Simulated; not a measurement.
# What HF and r²SCAN cost for MgAlSiH5O

MgAlSiH5O (SMILES [MgH2-][Al+][O][SiH3]) has 9 atoms, and is taken here as neutral and with spin multiplicity 1. A run at the r²SCAN-D4/def2-SVP level (93 basis functions) needed 1.4 s, on 2 threads of an Arm Neoverse V2. Every run below took under ten seconds.

Neighbour distances include: Mg–Al 2.65 Å, Si–O 1.66 Å, Al–O 1.67 Å, Si–H 1.46 Å. Single points, computed with an electronic-structure code. Each run used 2 threads of an Arm Neoverse V2.
- r²SCAN-D4 (def2-SVP, 93 functions; no search from other starts): 1.4 s; energy −809.82807 hartree
- HF (STO-3G, 37 functions): 0.10 s; energy −798.45926 hartree

No ratio is drawn from the two times, since the runs differ in settings.

The r²SCAN-D4/def2-SVP run was launched with `dft run input.yaml --threads 2 --pin off --max-ram 4350MiB --events-out events.jsonl --progress --plain --runs-dir runs`.

Times are wall-clock times, each measured once on a host shared with other jobs, which makes it rough. The times of the program are those of a development build of December 2026. Unless noted, its times include a search for a lower state from other starts. Results belong to these settings; their convergence is not shown here.
